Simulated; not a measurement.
# NbAlH2O3Cl4 at 10 levels of theory: results, times and hardware

NbAlH2O3Cl4 has 11 atoms, and is taken here as neutral and with spin multiplicity 1. A run at the CCSD(T)/def2-TZVP level (302 basis functions) took 5.2 min, on 8 threads of an Intel Xeon 6975P-C (Granite Rapids). Every run below took under ten minutes.

Neighbour distances include: Nb–Cl 2.27 to 2.67 Å, Nb–Al 3.14 Å, Nb–O 1.76 Å, Al–Cl 2.28 Å. Single points, computed with an electronic-structure code. Settings: core potential.

| Method | Basis | Energy (hartree) | Dipole (D) | Wall time | Hardware | Notes |
| --- | --- | --- | --- | --- | --- | --- |
| LDA | def2-TZVPP | −2359.08645 | 1.31 | 2.5 s | 8 threads, Intel Xeon Platinum 8488C (Sapphire Rapids) | also forces |
| PBE-D4 | def2-TZVPP | −2366.68885 | 1.27 | 3.4 s | 8 threads, Intel Xeon Platinum 8488C (Sapphire Rapids) | also forces |
| B97M-V | def2-TZVPP | −2367.17913 | 1.32 | 9.6 s | 8 threads, Intel Xeon Platinum 8488C (Sapphire Rapids) | also forces |
| r²SCAN-D4 | def2-TZVPP | −2367.56449 | 1.32 | 5.7 s | 8 threads, Intel Xeon Platinum 8488C (Sapphire Rapids) | also forces |
| B3LYP-D4 | def2-TZVPP | −2367.88237 | 1.41 | 8.3 s | 8 threads, Intel Xeon Platinum 8488C (Sapphire Rapids) | also forces |
| PBE0-D4 | def2-TZVPP | −2366.80163 | 1.38 | 8.3 s | 8 threads, Intel Xeon Platinum 8488C (Sapphire Rapids) | also forces |
| ωB97M-V | def2-TZVPP | −2367.50950 | 1.38 | 16 s | 8 threads, Intel Xeon Platinum 8488C (Sapphire Rapids) | also forces |
| PBE-QIDH | def2-TZVPP | −2366.28749 | – | 9.3 s | 8 threads, Intel Xeon Platinum 8488C (Sapphire Rapids) |  |
| MP2 | def2-TZVPP | −2364.71723 | – | 7.5 s | 8 threads, Intel Xeon Platinum 8488C (Sapphire Rapids) |  |
| CCSD(T) | def2-SVP (145 functions) | −2363.22717 | – | 32 s | 8 threads, Intel Xeon Platinum 8488C (Sapphire Rapids) |  |
| CCSD(T) | def2-TZVP (302 functions) | −2364.74080 | – | 5.2 min | 8 threads, Intel Xeon 6975P-C (Granite Rapids) |  |

At the same numerical settings on the same kind of machine, r²SCAN-D4/def2-TZVPP took about 1.7 times as long as PBE-D4/def2-TZVPP, and ωB97M-V/def2-TZVPP about 4.6 times. No ratio to PBE-D4/def2-TZVPP is drawn for some of the others, since the runs differ in hardware or settings.

The CCSD(T)/def2-TZVP run was launched with `dft run input.yaml --threads 8 --pin off --max-ram 18432MiB --backend cpu --events-out ev --progress --plain --runs-dir out`.

Times are wall-clock times, each measured once on a host shared with other jobs, which makes it rough. The program was a development build of December 2026, and later builds may differ in speed. Unless noted, its times include a search for a lower state from other starts. The results hold for the settings shown, and need not be converged.
